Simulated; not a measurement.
# InBNH2ClF at 4 levels of theory: results, times and hardware

InBNH2ClF (SMILES FB[NH][In][Cl]) has 7 atoms, and is taken here as neutral and with spin multiplicity 2. A run at the CCSD(T)/def2-SVP level (96 basis functions) needed 17 s, on 2 threads of an Intel Xeon 6975P-C (Granite Rapids).

Neighbour distances include: In–Cl 2.39 Å, In–N 2.09 Å, B–F 1.35 Å, B–N 1.39 Å. Single points, run with an electronic-structure code. Settings: unrestricted; core potential. Hardware for each run: 2 threads of an Intel Xeon 6975P-C (Granite Rapids).
- PBE0 (def2-TZVPD, 234 functions; also forces): 8.4 s; energy −830.87327 hartree, dipole 0.81 D
- MP2 (def2-TZVPP, 213 functions; 12 frozen orbitals): 5.1 s; energy −829.70027 hartree, correlation energy −0.99819 hartree
- CCSD(T) (def2-SVP, 96 functions; 12 frozen orbitals): 17 s; energy −828.99549 hartree, correlation energy −0.67793 hartree

No ratio to PBE0/def2-TZVPD is drawn for MP2/def2-TZVPP or CCSD(T)/def2-SVP, since the runs differ in settings.

Another geometry was used too. Neighbour distances include: In–Cl 2.41 Å, In–N 2.29 Å, B–F 1.37 Å, B–N 1.36 Å. Single point, computed with an electronic-structure code. Settings: def2-SVP (96 functions); unrestricted; no search from other starts; core potential. r²SCAN-D4 took 1.8 s on 2 threads of an Intel Xeon 6975P-C (Granite Rapids). Result: energy −830.78445 hartree.

The CCSD(T)/def2-SVP run was launched with `dft run input.yaml --threads 2 --pin off --max-ram 4350MiB --events-out events.jsonl --progress --plain --runs-dir runs`.

Times are wall-clock times, each measured once on a host shared with other jobs, which makes it rough. The times of the program are those of a development build of December 2026. Unless noted, its times include a search for a lower state from other starts. The results hold for the settings shown, and need not be converged.
